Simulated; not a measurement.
# What PBE0 and CCSD(T) cost for C2H3Au

C2H3Au (SMILES C=[CH][Au]) has 6 atoms, and is taken here as neutral and with spin multiplicity 1. A run at the CCSD(T)/def2-TZVPP level (160 basis functions) finished in 44 s, on 1 thread of an Arm Neoverse V1.

Neighbour distances: Au–C 1.97 Å, C–C 1.33 Å, C–H 1.09 to 1.10 Å. Single points, run with an electronic-structure code. Settings: core potential. Each run used 1 thread of an Arm Neoverse V1.
- PBE0 (def2-TZVPD, 144 functions; also forces): 4.8 s; energy −213.63506 hartree, HOMO–LUMO gap 4.91 eV, dipole 0.67 D
- CCSD(T) (def2-TZVPP, 160 functions; 2 frozen orbitals): 44 s; energy −213.22046 hartree, correlation energy −0.97087 hartree

No cost ratio is given, since the runs differ in settings.

The CCSD(T)/def2-TZVPP run was launched with `dft run input.yaml --threads 1 --pin off --max-ram 2610MiB --events-out events.jsonl --progress --plain --runs-dir runs`.

Times are wall-clock times, each measured once on a shared host, where other jobs can slow it. The program was a development build of December 2026, and later builds may differ in speed. Unless noted, its times include a search for a lower state from other starts. The results hold for the settings shown, and need not be converged.
